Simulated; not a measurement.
How long does CCSD(T) take for BSi2H4F2?

BSi2H4F2 (SMILES F[Si+](F)[BH2-][SiH2+]) has 9 atoms, and is taken here with a charge of +1 and with spin multiplicity 1. A run at the CCSD(T)/def2-SVP level (98 basis functions) needed 23 s, on 1 thread of an AMD EPYC (Zen 3).

Neighbour distances: Si–F 1.57 Å, B–Si 1.91 to 1.94 Å, Si–H 1.48 Å, B–H 1.19 to 1.26 Å. Single points, computed with an electronic-structure code. Hardware for each run: 1 thread of an AMD EPYC (Zen 3).

Method   Basis                       Energy (hartree)  Correlation energy (hartree)  HOMO–LUMO gap (eV)  Wall time  Notes
PBE0     def2-TZVPD (239 functions)  −805.36030        –                             5.85                36 s       also forces
MP2      def2-TZVPP (233 functions)  −804.50678        −0.82477                      –                   20 s       13 frozen orbitals
CCSD(T)  def2-SVP (98 functions)     −803.87283        −0.69715                      –                   23 s       13 frozen orbitals

No ratio to PBE0/def2-TZVPD is drawn for MP2/def2-TZVPP or CCSD(T)/def2-SVP, since the runs differ in settings.

Another geometry was used too. Neighbour distances: Si–F 1.58 Å, B–Si 1.93 to 1.97 Å, Si–H 1.47 Å, B–H 1.19 Å. Single point, run with an electronic-structure code. Settings: def2-SVP (98 functions); no search from other starts. r²SCAN-D4 took 6.6 s on 1 thread of an AMD EPYC (Zen 3). Result: energy −805.17253 hartree, HOMO–LUMO gap 4.46 eV.

The CCSD(T)/def2-SVP run was launched with:
    dft run input.yaml --threads 1 --pin off --max-ram 2610MiB --events-out events.jsonl --progress --plain --runs-dir runs

Each time is the wall time of a single run on a host shared with other jobs, which makes it rough. The times of the program are those of a development build of December 2026. Unless noted, its times include a search for a lower state from other starts. Results belong to these settings; their convergence is not shown here.
